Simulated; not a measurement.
C2H6Br2Si: results and run times by method

C2H6Br2Si (SMILES C[Si](C)(Br)Br) has 11 atoms, and is taken here as neutral and with spin multiplicity 1. A run at the CCSD(T)/def2-SVP level (140 basis functions) took 83 s, on 2 threads of an Intel Xeon at 2.5 GHz (Skylake/Cascade Lake). Every run below took under five minutes.

Neighbour distances: Si–Br 2.25 Å, Si–C 1.87 Å, C–H 1.10 Å. Single points, computed with an electronic-structure code. Hardware for each run: 2 threads of an Intel Xeon at 2.5 GHz (Skylake/Cascade Lake).

Method   Basis                       Energy (hartree)  Correlation energy (hartree)  HOMO–LUMO gap (eV)  Dipole (D)  Wall time  Notes
PBE0     def2-SVPD (194 functions)   −5516.18333       –                             7.91                2.55        24 s       also forces
MP2      def2-TZVPP (284 functions)  −5514.19844       −1.02623                      –                   –           35 s       25 frozen orbitals
CCSD(T)  def2-SVP (140 functions)    −5513.25598       −0.90885                      –                   –           83 s       25 frozen orbitals

No ratio to PBE0/def2-SVPD is drawn for MP2/def2-TZVPP or CCSD(T)/def2-SVP, since the runs differ in settings.

Another geometry was used too. Neighbour distances: Si–Br 2.24 Å, Si–C 1.89 Å, C–H 1.09 Å. Single point, run with an electronic-structure code. Settings: def2-SVP (140 functions); no search from other starts. r²SCAN-D4 took 6.6 s on 2 threads of an Intel Xeon at 2.5 GHz (Skylake/Cascade Lake). Result: energy −5516.89509 hartree, HOMO–LUMO gap 6.79 eV.

The CCSD(T)/def2-SVP run was launched with:
    dft run input.yaml --threads 2 --pin off --max-ram 5220MiB --events-out events.jsonl --progress --plain --runs-dir runs

Each time is the wall time of a single run on a shared host, where other jobs can slow it. The times of the program are those of a development build of December 2026. Unless noted, its times include a search for a lower state from other starts. The results hold for the settings shown, and need not be converged.
